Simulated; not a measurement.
# GePSeF at 2 levels of theory: results, times and hardware

GePSeF (SMILES FP=[Se]=[Ge]) has 4 atoms, and is taken here as neutral and with spin multiplicity 3, which need not be its ground state. A run at the r²SCAN-D4/def2-SVP level (96 basis functions) needed 3.3 s, on 2 threads of an Arm Neoverse V1. Every run below took under ten seconds.

Neighbour distances: Ge–Se 2.33 Å, P–Se 2.24 Å, P–F 1.63 Å. Single points, computed with an electronic-structure code. Settings: unrestricted. Each one ran with 2 threads of an Arm Neoverse V1.
- r²SCAN-D4 (def2-SVP, 96 functions; no search from other starts): 3.3 s; energy −4918.94170 hartree
- HF (STO-3G, 50 functions): 1.9 s; energy −4860.24231 hartree

No cost ratio is given, since the runs differ in settings.

The r²SCAN-D4/def2-SVP run was launched with `dft run input.yaml --threads 2 --pin off --max-ram 4350MiB --events-out events.jsonl --progress --plain --runs-dir runs`.

Times are wall-clock times, each measured once on a host shared with other jobs, which makes it rough. The times of the program are those of a development build of December 2026. Unless noted, its times include a search for a lower state from other starts. The results hold for the settings shown, and need not be converged.
